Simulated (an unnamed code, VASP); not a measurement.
# BNO4 at 2 levels of theory: results, times and hardware

The system is a crystal of composition BNO4. A relaxation of cell and atoms at the r²SCAN level (6 atoms, 6×6×6 k mesh) needed 84 s in the unnamed code, on 1 thread of an Arm Neoverse V1.

Starting cell: 6 atoms, space group I-4, edges of 4.363 Å, angles of 122.4°, 122.4° and 85.9°, 9.41 Å³ per atom. Relaxation of cell and atoms, run with the unnamed code. Settings: plane waves to 500 eV with PAW; a 6×6×6 k mesh; no spin polarisation. r²SCAN took 84 s on 1 thread of an Arm Neoverse V1. Result: relaxed volume 7.99 Å³/atom, gap 7.33 eV.

Starting cell: 6 atoms, space group I-4, edges of 4.080 Å, angles of 122.1°, 122.1° and 86.4°, 7.73 Å³ per atom. Relaxation of cell and atoms, run with VASP 6.6.1. Settings: plane waves to 600 eV with PAW (B, N, O); an 8×8×8 k mesh; no spin polarisation; LDA with 1 MPI rank on an Intel Xeon 6975P-C (Granite Rapids). Result: relaxed volume 7.76 Å³/atom, gap 6.52 eV.

The r²SCAN run was launched with `dft run input.yaml --threads 1 --pin off --max-ram 2560MiB --backend cpu --events-out ev --progress --plain --runs-dir out`.

Times are wall-clock times, each measured once on a host shared with other jobs, which makes it rough. The unnamed code was a development build of December 2026, and later builds may differ in speed. Gaps are read on the k mesh, which can miss the band edges. Results belong to these settings; their convergence is not shown here.
